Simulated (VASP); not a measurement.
# NdTeCl at 2 levels of theory: results, times and hardware

The system is a crystal of composition NdTeCl. A run at the r²SCAN+U level (6 atoms, 4×4×3 k mesh) finished in 26 min in VASP, with 1 MPI rank on an AMD EPYC (Zen 5).

Cell: 6 atoms, space group P4/nmm, edges of 4.481, 4.481 and 8.213 Å, angles of 90°, 27.48 Å³ per atom. Single points with forces and stress, run with VASP 6.6.1. Settings: a 4×4×3 k mesh. Each run used 1 MPI rank on an AMD EPYC (Zen 5).

| Method | Basis | Gap (eV) | Pressure (GPa) | Largest force (eV/Å) | Wall time | Notes |
| --- | --- | --- | --- | --- | --- | --- |
| PBEsol+U | PAW (Cl, Nd, Te), 600 eV | none | −3.3 | 0.256 | 3.2 min | U = 2 eV on Nd; no spin polarisation; also fields on a grid |
| r²SCAN+U | PAW (Cl, Nd, Te), 800 eV | 0.55 | −0.1 | 0.036 | 26 min | U = 1 eV on Nd; spin-polarised; also populations |

No ratio is drawn from the two times, since the runs differ in settings. The time of r²SCAN+U includes a first step with PBE, which took 11 min.

Each step of the r²SCAN+U run was launched with `mpirun -np 1 vasp_std > vasp.out`.

Each time is the wall time of a single run on a shared host, where other jobs can slow it. Gaps are read on the k mesh, which can miss the band edges. Some runs may not have reached the lowest state. The results hold for the settings shown, and need not be converged.
